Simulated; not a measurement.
# How long does CCSD(T) take for MgSnH2O2Cl2?

MgSnH2O2Cl2 has 8 atoms, and is taken here as neutral and with spin multiplicity 1. A run at the CCSD(T)/def2-SVP level (118 basis functions) needed 17 s, on 2 threads of an Intel Xeon Platinum 8581C (Emerald Rapids). Every run below took under a minute.

Neighbour distances include: Sn–Cl 2.54 to 2.55 Å, Mg–Sn 3.09 Å, Sn–O 2.13 Å, Mg–Cl 2.53 to 2.56 Å. Single points, computed with an electronic-structure code. Settings: core potential. Hardware for each run: 2 threads of an Intel Xeon Platinum 8581C (Emerald Rapids).

| Method | Basis | Energy (hartree) | Correlation energy (hartree) | HOMO–LUMO gap (eV) | Dipole (D) | Wall time | Notes |
| --- | --- | --- | --- | --- | --- | --- | --- |
| PBE0 | def2-SVPD (169 functions) | −1485.69825 | – | 5.29 | 4.94 | 6.0 s | also forces |
| MP2 | def2-TZVPP (256 functions) | −1484.60489 | −1.38396 | – | – | 7.5 s | 17 frozen orbitals |
| CCSD(T) | def2-SVP (118 functions) | −1483.48356 | −0.83840 | – | – | 17 s | 17 frozen orbitals |

No ratio to PBE0/def2-SVPD is drawn for MP2/def2-TZVPP or CCSD(T)/def2-SVP, since the runs differ in settings.

Another geometry was used too. Neighbour distances include: Sn–Cl 2.44 Å, Mg–Sn 2.89 Å, Sn–O 2.23 Å, Mg–Cl 2.42 to 2.43 Å. Single point, computed with an electronic-structure code. Settings: def2-SVP (118 functions); no search from other starts; core potential. r²SCAN-D4 took 2.9 s on 2 threads of an Intel Xeon Platinum 8581C (Emerald Rapids). Result: energy −1486.14543 hartree.

The CCSD(T)/def2-SVP run was launched with `dft run input.yaml --threads 2 --pin off --max-ram 4350MiB --events-out events.jsonl --progress --plain --runs-dir runs`.

Each time is the wall time of a single run on a host shared with other jobs, which makes it rough. The times of the program are those of a development build of December 2026. Unless noted, its times include a search for a lower state from other starts. Results belong to these settings; their convergence is not shown here.
